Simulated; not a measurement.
C4H8N2Pd: results and run times by method

C4H8N2Pd has 15 atoms, and is taken here as neutral and with spin multiplicity 1. A run at the CCSD(T)/def2-SVP level (155 basis functions) needed 61 s, on 4 threads of an Intel Xeon Platinum 8259CL (Cascade Lake), building on an earlier run.

Neighbour distances: Pd–C 1.93 Å, C–N 1.18 to 1.41 Å, Pd–H 1.64 Å, C–H 1.11 Å. Single points, run with an electronic-structure code. Settings: no search from other starts. Each one ran with 4 threads of an Intel Xeon Platinum 8259CL (Cascade Lake).

Method     Basis                      Energy (hartree)  Correlation energy (hartree)  HOMO–LUMO gap (eV)  Wall time  Notes
PBE-D4     def2-TZVP (274 functions)  −394.40089        –                             3.16                3.8 s      core potential; started from an earlier run
r²SCAN-D4  def2-TZVP (274 functions)  −394.59458        –                             3.56                6.5 s      core potential; started from an earlier run
HF         STO-3G (65 functions)      −5150.97789       –                             10.26               0.90 s
BHLYP-D4   def2-TZVP (274 functions)  −394.40055        –                             6.75                6.5 s      core potential; started from an earlier run
PBE0-D4    def2-TZVP (274 functions)  −394.36515        –                             4.96                8.0 s      core potential; started from an earlier run; also forces
ωB97M-V    def2-TZVP (274 functions)  −394.49156        –                             –                   17 s       core potential; also forces
B2PLYP     def2-TZVP (274 functions)  −394.32024        –                             –                   12 s       6 frozen orbitals; core potential; started from an earlier run
MP2        def2-TZVP (274 functions)  −393.66711        −1.60576                      –                   6.0 s      6 frozen orbitals; core potential; started from an earlier run
RPA@PBE    def2-TZVP (274 functions)  −394.35852        −2.40056                      –                   9.5 s      6 frozen orbitals; core potential; started from an earlier run
CCSD(T)    def2-SVP (155 functions)   −393.10818        −1.37631                      –                   61 s       6 frozen orbitals; core potential; started from an earlier run

No ratio to PBE-D4/def2-TZVP is drawn for the higher levels, because of different settings or a start from an earlier run.

The CCSD(T)/def2-SVP run was launched with:
    dft run in.yaml --threads 4 --pin off --events-out ev --progress --plain --max-ram 8704MiB

Times are wall-clock times, each measured once on a host shared with other jobs, which makes it rough. The times of the program are those of a development build of December 2026. The results hold for the settings shown, and need not be converged.
